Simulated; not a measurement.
Timings for C4H8GeNP: r²SCAN, CCSD(T) and more

C4H8GeNP (SMILES [NH2][Ge]1([PH2])[CH]=CC=[CH]1) has 15 atoms, and is taken here as neutral and with spin multiplicity 1. A run at the CCSD(T)/def2-SVP level (160 basis functions) finished in 79 s, on 2 threads of an Intel Xeon at 2.7 GHz. Every run below took under five minutes.

Neighbour distances include: Ge–P 2.33 Å, Ge–N 1.84 Å, Ge–C 1.95 to 1.96 Å, C–C 1.35 to 1.48 Å. Single points, run with an electronic-structure code. Each run used 2 threads of an Intel Xeon at 2.7 GHz.

Method   Basis                       Energy (hartree)  Correlation energy (hartree)  HOMO–LUMO gap (eV)  Dipole (D)  Wall time  Notes
PBE0     def2-SVPD (226 functions)   −2629.18043       –                             5.13                1.58        14 s       also forces
MP2      def2-TZVPP (357 functions)  −2628.01245       −1.25755                      –                   –           28 s       19 frozen orbitals
CCSD(T)  def2-SVP (160 functions)    −2627.27105       −1.13909                      –                   –           79 s       19 frozen orbitals

No ratio to PBE0/def2-SVPD is drawn for MP2/def2-TZVPP or CCSD(T)/def2-SVP, since the runs differ in settings.

Another geometry was used too. Neighbour distances include: Ge–P 2.33 Å, Ge–N 1.85 Å, Ge–C 1.97 to 1.99 Å, C–C 1.33 to 1.46 Å. Single point, computed with an electronic-structure code. Settings: def2-SVP (160 functions); no search from other starts. r²SCAN-D4 took 3.6 s on 2 threads of an Intel Xeon at 2.7 GHz. Result: energy −2629.64347 hartree, HOMO–LUMO gap 3.51 eV.

The CCSD(T)/def2-SVP run was launched with:
    dft run input.yaml --threads 2 --pin off --max-ram 5220MiB --events-out events.jsonl --progress --plain --runs-dir runs

Each time is the wall time of a single run on a host shared with other jobs, which makes it rough. The program was a development build of December 2026, and later builds may differ in speed. Unless noted, its times include a search for a lower state from other starts. Results belong to these settings; their convergence is not shown here.
